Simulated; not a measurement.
# What LDA and CCSD(T) cost for CH3AlFNO

CH3AlFNO has 8 atoms, and is taken here as neutral and with spin multiplicity 1. A run at the CCSD(T)/def2-TZVPP level (208 basis functions) took 1.9 min, on 2 threads of an Arm Neoverse V2.

Neighbour distances include: Al–F 1.68 Å, Al–O 2.17 Å, C–O 1.23 Å, C–N 1.33 Å. Single points, computed with an electronic-structure code. Each one ran with 2 threads of an Arm Neoverse V2.

| Method | Basis | Energy (hartree) | Correlation energy (hartree) | HOMO–LUMO gap (eV) | Dipole (D) | Wall time | Notes |
| --- | --- | --- | --- | --- | --- | --- | --- |
| LDA | def2-TZVPP (208 functions) | −509.34779 | – | 2.25 | – | 1.5 s |  |
| revPBE-D4 | def2-TZVPP (208 functions) | −512.24641 | – | 2.41 | – | 2.5 s |  |
| B97M-V | def2-TZVPP (208 functions) | −512.23955 | – | 2.90 | – | 12 s |  |
| r²SCAN-D4 | def2-TZVPP (208 functions) | −512.20798 | – | 2.70 | 8.31 | 6.0 s | also forces |
| HSE06-D4 | def2-TZVPP (208 functions) | −511.95287 | – | 3.62 | – | 3.5 s |  |
| PBE0-D4 | def2-TZVPP (208 functions) | −511.97138 | – | 4.40 | – | 3.4 s |  |
| ωB97X-V | def2-TZVPP (208 functions) | −512.23361 | – | 8.85 | – | 8.0 s |  |
| B2PLYP | def2-TZVPP (208 functions) | −512.07867 | – | – | – | 6.5 s | 9 frozen orbitals |
| MP2 | def2-QZVPP (388 functions) | −511.50250 | −0.98813 | – | – | 24 s | 9 frozen orbitals |
| RPA@PBE | def2-TZVPP (208 functions) | −511.86145 | −1.42947 | – | – | 7.5 s | 9 frozen orbitals |
| CCSD(T) | def2-TZVPP (208 functions) | −511.46324 | −0.96903 | – | – | 1.9 min | 9 frozen orbitals |

On like hardware and at like settings, B2PLYP/def2-TZVPP took about 4.3 times as long as LDA/def2-TZVPP, RPA@PBE/def2-TZVPP about 5.0 times and CCSD(T)/def2-TZVPP about 77 times. No ratio to LDA/def2-TZVPP is drawn for r²SCAN-D4/def2-TZVPP or MP2/def2-QZVPP, since the runs differ in settings.

The CCSD(T)/def2-TZVPP run was launched with `dft run in.yaml --threads 2 --pin off --events-out ev --progress --plain --max-ram 4352MiB`.

Times are wall-clock times, each measured once on a shared host, where other jobs can slow it. The times of the program are those of a development build of December 2026. Unless noted, its times include a search for a lower state from other starts. Results belong to these settings; their convergence is not shown here.
